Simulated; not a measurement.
B4NH5 at 3 levels of theory: results, times and hardware

B4NH5 has 10 atoms, and is taken here with a charge of +1 and with spin multiplicity 2. A run at the PBE0-D4/def2-TZVP level (185 basis functions) needed 3.1 s, on 4 threads of an Arm Neoverse V1, building on an earlier run. Every run below took under ten seconds.

Neighbour distances: B–N 1.54 to 1.70 Å, B–B 1.61 to 1.80 Å, N–H 1.02 Å, B–H 1.19 to 1.20 Å. Single points, run with an electronic-structure code. Settings: def2-TZVP (185 functions); unrestricted; no search from other starts; started from an earlier run. Hardware for each run: 4 threads of an Arm Neoverse V1.

Method     Energy (hartree)  Wall time
PBE-D4     −156.60250        2.3 s
r²SCAN-D4  −156.73523        4.7 s
PBE0-D4    −156.62848        3.1 s

No ratio to PBE-D4 is drawn for r²SCAN-D4 or PBE0-D4, because of a start from an earlier run.

The PBE0-D4 run was launched with:
    dft run in.yaml --threads 4 --pin off --events-out ev --progress --plain --max-ram 3916MiB

Each time is the wall time of a single run on a host shared with other jobs, which makes it rough. The program was a development build of December 2026, and later builds may differ in speed. Results belong to these settings; their convergence is not shown here.
